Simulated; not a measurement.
# CH5AlBN: results and run times by method

CH5AlBN (SMILES CB=[N][AlH2]) has 9 atoms, and is taken here as neutral and with spin multiplicity 1. A run at the CCSD(T)/def2-TZVP level (160 basis functions) took 33 s, on 2 threads of an Intel Xeon at 2.5 GHz (Skylake/Cascade Lake).

Neighbour distances include: Al–N 1.78 Å, B–N 1.26 Å, B–C 1.53 Å, Al–H 1.59 Å. Single points, computed with an electronic-structure code. Each one ran with 2 threads of an Intel Xeon at 2.5 GHz (Skylake/Cascade Lake).

| Method | Basis | Energy (hartree) | Correlation energy (hartree) | HOMO–LUMO gap (eV) | Dipole (D) | Wall time | Notes |
| --- | --- | --- | --- | --- | --- | --- | --- |
| PBE0 | def2-TZVPD (199 functions) | −362.97977 | – | 6.53 | 2.38 | 9.3 s | also forces |
| CCSD(T) | def2-TZVP (160 functions) | −362.53494 | −0.58820 | – | – | 33 s | 8 frozen orbitals |

No ratio is drawn from the two times, since the runs differ in settings.

Another geometry was used too. Neighbour distances include: Al–N 1.77 Å, B–N 1.27 Å, B–C 1.54 Å, Al–H 1.54 Å. Single point, computed with an electronic-structure code. Settings: def2-SVP (85 functions); no search from other starts. r²SCAN-D4 took 1.9 s on 2 threads of an Intel Xeon at 2.5 GHz (Skylake/Cascade Lake). Result: energy −362.92712 hartree, HOMO–LUMO gap 5.12 eV.

The CCSD(T)/def2-TZVP run was launched with `dft run input.yaml --threads 2 --pin off --max-ram 4350MiB --events-out events.jsonl --progress --plain --runs-dir runs`.

Times are wall-clock times, each measured once on a host shared with other jobs, which makes it rough. The times of the program are those of a development build of December 2026. Unless noted, its times include a search for a lower state from other starts. The results hold for the settings shown, and need not be converged.
